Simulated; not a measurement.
# C3H5O at 6 levels of theory: results, times and hardware

C3H5O has 9 atoms, and is taken here with a charge of +1 and with spin multiplicity 1. A run at the CCSD(T)/def2-TZVPP level (194 basis functions) finished in 52 s, on 2 threads of an Arm Neoverse V1. Every run below took under a minute.

Neighbour distances: C–O 1.47 to 1.54 Å, C–C 1.32 to 1.49 Å, O–H 0.98 Å, C–H 1.08 to 1.09 Å. Single points, run with an electronic-structure code. Settings: def2-TZVPP (194 functions). Each run used 2 threads of an Arm Neoverse V1.
- PBE-D4: 1.9 s; energy −192.01968 hartree
- r²SCAN-D4: 3.7 s; energy −192.14051 hartree
- B3LYP-D4: 2.5 s; energy −192.26005 hartree
- PBE0-D4: 2.4 s; energy −192.03064 hartree, HOMO–LUMO gap 8.09 eV
- ωB97M-V: 7.5 s; energy −192.17333 hartree
- CCSD(T) (4 frozen orbitals): 52 s; energy −191.86448 hartree, correlation energy −0.76253 hartree

At the same numerical settings on the same kind of machine, r²SCAN-D4 took about 2.0 times as long as PBE-D4, ωB97M-V about 4.1 times and CCSD(T) about 28 times.

The CCSD(T) run was launched with `dft run in.yaml --threads 2 --pin off --events-out ev --progress --plain --max-ram 4352MiB`.

Each time is the wall time of a single run on a host shared with other jobs, which makes it rough. The program was a development build of December 2026, and later builds may differ in speed. Unless noted, its times include a search for a lower state from other starts. Results belong to these settings; their convergence is not shown here.
